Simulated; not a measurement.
# BSiNH6O: results and run times by method

BSiNH6O (SMILES BN[SiH2]O) has 10 atoms, and is taken here as neutral and with spin multiplicity 1. A run at the CCSD(T)/def2-TZVPP level (219 basis functions) finished in 75 s, on 2 threads of an Arm Neoverse V2.

Neighbour distances include: Si–O 1.64 Å, Si–N 1.74 Å, B–N 1.40 Å, Si–H 1.48 Å. Single points, computed with an electronic-structure code. Each one ran with 2 threads of an Arm Neoverse V2.

| Method | Basis | Energy (hartree) | Correlation energy (hartree) | HOMO–LUMO gap (eV) | Dipole (D) | Wall time | Notes |
| --- | --- | --- | --- | --- | --- | --- | --- |
| LDA | def2-TZVPP (219 functions) | −445.63102 | – | 5.95 | – | 1.2 s |  |
| revPBE-D4 | def2-TZVPP (219 functions) | −448.00688 | – | 6.22 | – | 2.0 s |  |
| B97M-V | def2-TZVPP (219 functions) | −448.00926 | – | 6.84 | – | 10 s |  |
| r²SCAN-D4 | def2-TZVPP (219 functions) | −447.99338 | – | 6.86 | 0.90 | 4.8 s | also forces |
| HSE06-D4 | def2-TZVPP (219 functions) | −447.78721 | – | 7.77 | – | 2.9 s |  |
| PBE0-D4 | def2-TZVPP (219 functions) | −447.80267 | – | 8.55 | – | 2.7 s |  |
| ωB97X-V | def2-TZVPP (219 functions) | −448.01250 | – | 13.11 | – | 7.5 s |  |
| B2PLYP | def2-TZVPP (219 functions) | −447.86919 | – | – | – | 4.6 s | 8 frozen orbitals |
| MP2 | def2-QZVPP (421 functions) | −447.36434 | −0.73026 | – | – | 18 s | 8 frozen orbitals |
| RPA@PBE | def2-TZVPP (219 functions) | −447.70509 | −1.13667 | – | – | 4.9 s | 8 frozen orbitals |
| CCSD(T) | def2-TZVPP (219 functions) | −447.35763 | −0.74098 | – | – | 75 s | 8 frozen orbitals |

With matching settings and hardware, B2PLYP/def2-TZVPP took about 3.7 times as long as LDA/def2-TZVPP, RPA@PBE/def2-TZVPP about 3.9 times and CCSD(T)/def2-TZVPP about 60 times. No ratio to LDA/def2-TZVPP is drawn for r²SCAN-D4/def2-TZVPP or MP2/def2-QZVPP, since the runs differ in settings.

The CCSD(T)/def2-TZVPP run was launched with `dft run in.yaml --threads 2 --pin off --events-out ev --progress --plain --max-ram 4352MiB`.

Times are wall-clock times, each measured once on a shared host, where other jobs can slow it. The times of the program are those of a development build of December 2026. Unless noted, its times include a search for a lower state from other starts. The results hold for the settings shown, and need not be converged.
